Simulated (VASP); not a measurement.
Timings for H: PBE, r²SCAN and more

The system is a crystal of composition H. A relaxation of cell and atoms at the r²SCAN level (4 atoms, 9×9×6 k mesh) needed 11 min in VASP, with 1 MPI rank on an Intel Xeon 6975P-C (Granite Rapids).

Starting cell: 4 atoms, space group P6_3/mmc, edges of 3.840, 3.840 and 5.047 Å, angles of 90°, 90° and 120°, 16.11 Å³ per atom. Relaxations of cell and atoms, computed with VASP 6.6.1. Settings: no spin polarisation.

Method  Basis               k mesh  Relaxed volume (Å³/atom)  Gap (eV)  Wall time  Hardware
PBE     PAW (H_h), 1230 eV  9×9×6   16.14                     9.29      74 s       1 MPI rank, Intel Xeon 6975P-C (Granite Rapids)
PBEsol  PAW (H), 600 eV     6×6×4   16.15                     9.11      9.9 s      1 MPI rank, AMD EPYC 9R45 (Zen 5)
r²SCAN  PAW (H), 600 eV     9×9×6   16.40                     10.10     11 min     1 MPI rank, Intel Xeon 6975P-C (Granite Rapids)

No ratio to PBE is drawn for r²SCAN, since the runs differ in settings. The time of r²SCAN includes a first step with PBE, which took 13 s.

Each step of the r²SCAN run was launched with:
    mpirun -np 1 vasp_std > vasp.out

Each time is the wall time of a single run on a host shared with other jobs, which makes it rough. Gaps are read on the k mesh, which can miss the band edges. The results hold for the settings shown, and need not be converged.
